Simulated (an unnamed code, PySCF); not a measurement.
# CH6NSi: results and run times by method

CH6NSi (SMILES C[N-][SiH3]) has 9 atoms, and is taken here with a charge of −1 and with spin multiplicity 1. A run at the CCSD(T)/def2-TZVPPD level (224 basis functions) finished in 83 s in the unnamed code, on 2 threads of an Arm Neoverse V1.

Neighbour distances: Si–N 1.65 Å, C–N 1.42 Å, Si–H 1.51 to 1.54 Å, C–H 1.11 to 1.12 Å. Single points, run with the unnamed code. Settings: def2-TZVPPD (224 functions). Hardware for each run: 2 threads of an Arm Neoverse V1.

| Method | Energy (hartree) | Correlation energy (hartree) | HOMO–LUMO gap (eV) | Wall time | Notes |
| --- | --- | --- | --- | --- | --- |
| PBE-D4 | −385.73136 | – | – | 2.3 s |  |
| r²SCAN-D4 | −385.91896 | – | – | 5.5 s |  |
| B3LYP-D4 | −386.04615 | – | – | 3.9 s |  |
| PBE0-D4 | −385.76672 | – | 4.18 | 3.5 s |  |
| ωB97M-V | −385.92579 | – | – | 12 s |  |
| CCSD(T) | −385.35923 | −0.60235 | – | 83 s | 7 frozen orbitals |

On like hardware and at like settings, r²SCAN-D4 took about 2.4 times as long as PBE-D4, ωB97M-V about 5.0 times and CCSD(T) about 36 times.

Another geometry was used too. Neighbour distances: Si–N 1.65 Å, C–N 1.42 Å, Si–H 1.49 to 1.52 Å, C–H 1.11 Å. Single points, computed with PySCF 2.14.0. Each one ran with 1 thread of an Arm Neoverse V1.

| Method | Basis | Energy (hartree) | Correlation energy (hartree) | HOMO–LUMO gap (eV) | Notes |
| --- | --- | --- | --- | --- | --- |
| CAM-B3LYP | def2-TZVP (135 functions) | −385.95440 | – | 7.54 |  |
| MP2 | def2-TZVPD (171 functions) | −385.28146 | −0.52686 | – | 7 frozen orbitals |

The CCSD(T)/def2-TZVPPD run was launched with `dft run in.yaml --threads 2 --pin off --events-out ev --progress --plain --max-ram 4352MiB`.

Times are wall-clock times, each measured once on a host shared with other jobs, which makes it rough. The unnamed code was a development build of December 2026, and later builds may differ in speed. Unless noted, its times include a search for a lower state from other starts. The results hold for the settings shown, and need not be converged.
